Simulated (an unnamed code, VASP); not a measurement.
# The cost of calculations on RbSbSe3

The system is a crystal of composition RbSbSe3. A run at the r²SCAN level (5 atoms, 4×4×4 k mesh) took 1.9 min in VASP, with 1 MPI rank on an AMD EPYC (Zen 5).

Cell: 5 atoms, space group Pm-3m, edges of 5.359 Å, angles of 90°, 30.78 Å³ per atom. Single point, run with VASP 6.6.1. Settings: plane waves to 550 eV with PAW (Rb_sv, Sb, Se); a 4×4×4 k mesh; no spin polarisation. r²SCAN took 1.9 min with 1 MPI rank on an AMD EPYC (Zen 5). Result: no gap, pressure 0.0 GPa.

The time of r²SCAN includes a first step with PBE, which took 29 s.

Another cell: 5 atoms, space group Pm-3m, edges of 5.142 Å, angles of 90°, 27.19 Å³ per atom. Single point with forces, stress, bands on a path, DOS, Bader charges, populations and fields on a grid, run with the unnamed code. Settings: plane waves to 420 eV with PAW; a 6×6×6 k mesh; no spin polarisation; started from an earlier run; PBE. Result: no gap, pressure 9.3 GPa.

Starting cell: 5 atoms, space group Pm-3m, edges of 4.600 Å, angles of 90°, 19.47 Å³ per atom. Relaxation of cell and atoms, run with VASP 6.6.1. Settings: plane waves to 550 eV with PAW (Rb_sv, Sb, Se); a 4×4×4 k mesh; no spin polarisation. r²SCAN took 6.2 min with 1 MPI rank on an AMD EPYC (Zen 5). Result: relaxed volume 30.74 Å³/atom, no gap.

The time of r²SCAN includes a first relaxation with PBE, which took 43 s.

Each step of the r²SCAN (single point) run was launched with `mpirun -np 1 vasp_std > vasp.out`.

Times are wall-clock times, each measured once on a host shared with other jobs, which makes it rough. Results belong to these settings; their convergence is not shown here.
